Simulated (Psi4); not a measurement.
# CH4AlCl at 5 levels of theory: results, times and hardware

CH4AlCl (SMILES [CH3][AlH][Cl]) has 7 atoms, and is taken here as neutral and with spin multiplicity 3, which need not be its ground state. A run at the B3LYP/aug-cc-pVDZ level (113 basis functions) took 71 s in Psi4, on 1 thread of an Intel Xeon Platinum 8223CL (Skylake/Cascade Lake). Every run below took under five minutes.

Neighbour distances: Al–Cl 2.10 Å, Al–C 1.94 Å, Al–H 1.58 Å, C–H 1.09 to 1.10 Å. Single points, computed with Psi4 1.11. Settings: aug-cc-pVDZ (113 functions); unrestricted.

| Method | Energy (hartree) | Dipole (D) | Wall time | Hardware | Notes |
| --- | --- | --- | --- | --- | --- |
| revPBE | −742.88765 | 2.38 | 54 s | 1 thread, Intel Xeon 6975P-C (Granite Rapids) | also forces |
| TPSS | −743.08716 | 2.46 | 99 s | 1 thread, Intel Xeon 6975P-C (Granite Rapids) | also forces |
| r²SCAN | −742.95057 | 2.61 | 2.3 min | 1 thread, Intel Xeon Platinum 8223CL (Skylake/Cascade Lake) |  |
| B3LYP | −743.06549 | 2.65 | 71 s | 1 thread, Intel Xeon Platinum 8223CL (Skylake/Cascade Lake) |  |
| PBE0 | −742.70939 | 2.82 | 70 s | 1 thread, Intel Xeon Platinum 8223CL (Skylake/Cascade Lake) |  |

At the same numerical settings on the same kind of machine, TPSS took about 1.8 times as long as revPBE. No ratio to revPBE is drawn for r²SCAN, B3LYP or PBE0, since the runs differ in hardware and settings.

The B3LYP run was launched with `python run.py`.

Each time is the wall time of a single run on a host shared with other jobs, which makes it rough. The results hold for the settings shown, and need not be converged.
